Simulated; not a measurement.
# The cost of calculations on C2HFN2

C2HFN2 has 6 atoms, and is taken here with a charge of +1 and with spin multiplicity 2. A run at the CCSD(T)/def2-TZVPP level (169 basis functions) needed 4.2 min, on 2 threads of an Arm Neoverse V1. Every run below took under five minutes.

Neighbour distances: C–F 1.33 Å, N–N 1.65 Å, C–N 1.38 to 1.44 Å, C–H 1.08 Å. Single points, run with an electronic-structure code. Settings: unrestricted. Each one ran with 2 threads of an Arm Neoverse V1.

| Method | Basis | Energy (hartree) | Correlation energy (hartree) | Wall time | Notes |
| --- | --- | --- | --- | --- | --- |
| PBE-D4 | def2-TZVPP (169 functions) | −285.37864 | – | 10 s |  |
| r²SCAN-D4 | def2-TZVPP (169 functions) | −285.53476 | – | 12 s |  |
| B3LYP-D4 | def2-TZVPP (169 functions) | −285.66558 | – | 12 s |  |
| PBE0-D4 | def2-TZVPP (169 functions) | −285.36398 | – | 6.5 s |  |
| ωB97M-V | def2-TZVPP (169 functions) | −285.59125 | – | 41 s |  |
| B2PLYP | def2-TZVPP (169 functions) | −285.47121 | – | 27 s | 5 frozen orbitals |
| MP2 | def2-QZVPP (315 functions) | −285.16071 | −0.95434 | 89 s | 5 frozen orbitals |
| CCSD(T) | def2-TZVPP (169 functions) | −285.14727 | −0.95300 | 4.2 min | 5 frozen orbitals |

No ratio to PBE-D4/def2-TZVPP is drawn for the higher levels, because of different settings or searches for a lower state. ⟨S²⟩ of the unrestricted determinant reaches 0.94, against 0.75 for a pure spin state.

The CCSD(T)/def2-TZVPP run was launched with `dft run in.yaml --threads 2 --pin off --events-out ev --progress --plain --max-ram 4352MiB`.

Each time is the wall time of a single run on a shared host, where other jobs can slow it. The times of the program are those of a development build of December 2026. Unless noted, its times include a search for a lower state from other starts. The results hold for the settings shown, and need not be converged.
